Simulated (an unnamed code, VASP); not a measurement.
# The cost of calculations on Ca10Mg6O16

The system is an interface cell of composition Ca10Mg6O16. A run at the HSE06 level (32 atoms, 4×4×1 k mesh) finished in 17 s in the unnamed code, on one NVIDIA GB300 GPU and 8 threads of an Arm Neoverse V2.

Cell: 32 atoms, edges of 3.371, 3.371 and 35.744 Å, angles of 90°. Single points with forces, populations and analysis of states, computed with the unnamed code. Settings: a 4×4×1 k mesh; no spin polarisation. Each run used one NVIDIA GB300 GPU and 8 threads of an Arm Neoverse V2.

| Method | Basis | Gap (eV) | Largest force (eV/Å) | Wall time |
| --- | --- | --- | --- | --- |
| r²SCAN | PAW, 500 eV | 3.88 | 0.138 | 3.3 s |
| HSE06 | PAW, 420 eV | 4.81 | 0.131 | 17 s |

No ratio is drawn from the two times, since the runs differ in settings.

The cell is the same as above. Single points with forces and stress, computed with VASP 6.6.1. Settings: no spin polarisation.

| Method | Basis | k mesh | Gap (eV) | Largest force (eV/Å) | Hardware | Notes |
| --- | --- | --- | --- | --- | --- | --- |
| PBEsol | PAW (Ca_sv, Mg, O), 520 eV | 6×6×1 | 3.19 | 0.053 | 1 MPI rank, AMD EPYC (Zen 5) |  |
| r²SCAN | PAW (Ca_sv, Mg, O), 580 eV | 4×4×1 | 3.87 | 0.241 | 1 MPI rank, Intel Xeon | also fields on a grid |

The HSE06 run was launched with `dft run in.yaml --threads 8 --pin off --max-ram 118750MiB --runs-dir r --events-out ev --progress --plain --backend cuda --devices 0,`.

Each time is the wall time of a single run on a host shared with other jobs, which makes it rough. Other jobs may have used the GPU too. The times of the unnamed code are those of a development build of December 2026. Gaps lie between the cell's highest filled and lowest empty level on the k mesh. The results hold for the settings shown, and need not be converged.
